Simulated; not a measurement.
Ge2H5Cl at 11 levels of theory: results, times and hardware

Ge2H5Cl (SMILES [Cl][GeH2][GeH3]) has 8 atoms, and is taken here as neutral and with spin multiplicity 1. A run at the CCSD(T)/def2-TZVPP level (208 basis functions) took 96 s, on 4 threads of an Arm Neoverse V1. Every run below took under five minutes.

Neighbour distances: Ge–Ge 2.42 Å, Ge–Cl 2.17 Å, Ge–H 1.53 to 1.54 Å. Single points, run with an electronic-structure code. Each run used 4 threads of an Arm Neoverse V1.

Method      Basis                       Energy (hartree)  Correlation energy (hartree)  HOMO–LUMO gap (eV)  Dipole (D)  Wall time  Notes
BLYP-D4     def2-TZVPP (208 functions)  −4617.37334       –                             5.42                –           1.6 s
revPBE-D4   def2-TZVPP (208 functions)  −4616.87543       –                             5.53                –           1.6 s
B97M-V      def2-TZVPP (208 functions)  −4616.37645       –                             6.12                –           7.5 s
r²SCAN-D4   def2-TZVPP (208 functions)  −4617.21885       –                             6.02                2.07        4.6 s      also forces
HSE06-D4    def2-TZVPP (208 functions)  −4616.58620       –                             6.76                –           3.2 s
PBE0-D4     def2-TZVPP (208 functions)  −4616.59388       –                             7.52                –           2.8 s
r²SCAN0-D4  def2-TZVPP (208 functions)  −4617.17942       –                             7.85                –           5.0 s
PBE-QIDH    def2-TZVPP (208 functions)  −4615.85211       –                             –                   –           4.4 s      23 frozen orbitals
MP2         def2-QZVPP (398 functions)  −4614.56028       −1.26005                      –                   –           17 s       23 frozen orbitals
RPA@PBE     def2-TZVPP (208 functions)  −4614.30323       −1.16958                      –                   –           3.5 s      23 frozen orbitals
CCSD(T)     def2-TZVPP (208 functions)  −4613.98052       −0.77769                      –                   –           96 s       23 frozen orbitals

On like hardware and at like settings, PBE-QIDH/def2-TZVPP took about 2.8 times as long as BLYP-D4/def2-TZVPP, RPA@PBE/def2-TZVPP about 2.3 times and CCSD(T)/def2-TZVPP about 62 times. No ratio to BLYP-D4/def2-TZVPP is drawn for r²SCAN-D4/def2-TZVPP or MP2/def2-QZVPP, since the runs differ in settings.

The CCSD(T)/def2-TZVPP run was launched with:
    dft run in.yaml --threads 4 --pin off --events-out ev --progress --plain --max-ram 10444MiB

Times are wall-clock times, each measured once on a shared host, where other jobs can slow it. The program was a development build of December 2026, and later builds may differ in speed. Unless noted, its times include a search for a lower state from other starts. The results hold for the settings shown, and need not be converged.
